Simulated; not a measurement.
# Timings for C2H6BLi: PBE, CCSD(T) and more

C2H6BLi has 10 atoms, and is taken here as neutral and with spin multiplicity 1. A run at the CCSD(T)/def2-TZVPP level (196 basis functions) took 56 s, on 2 threads of an Arm Neoverse V1.

Neighbour distances include: B–C 1.33 Å, Li–C 1.99 to 2.29 Å, Li–B 2.28 Å, C–H 1.07 to 1.09 Å. Single points, run with an electronic-structure code. Settings: def2-TZVPP (196 functions). Each one ran with 2 threads of an Arm Neoverse V1.
- PBE-D4: 2.0 s; energy −111.99590 hartree
- r²SCAN-D4: 4.3 s; energy −112.10211 hartree
- B3LYP-D4: 2.4 s; energy −112.21036 hartree
- PBE0-D4: 2.6 s; energy −112.01844 hartree, HOMO–LUMO gap 4.71 eV
- ωB97M-V: 9.5 s; energy −112.10228 hartree
- CCSD(T) (3 frozen orbitals): 56 s; energy −111.91427 hartree, correlation energy −0.57331 hartree

At the same numerical settings on the same kind of machine, r²SCAN-D4 took about 2.2 times as long as PBE-D4, ωB97M-V about 4.9 times and CCSD(T) about 29 times.

The CCSD(T) run was launched with `dft run in.yaml --threads 2 --pin off --events-out ev --progress --plain --max-ram 4352MiB`.

Times are wall-clock times, each measured once on a host shared with other jobs, which makes it rough. The times of the program are those of a development build of December 2026. Unless noted, its times include a search for a lower state from other starts. Results belong to these settings; their convergence is not shown here.
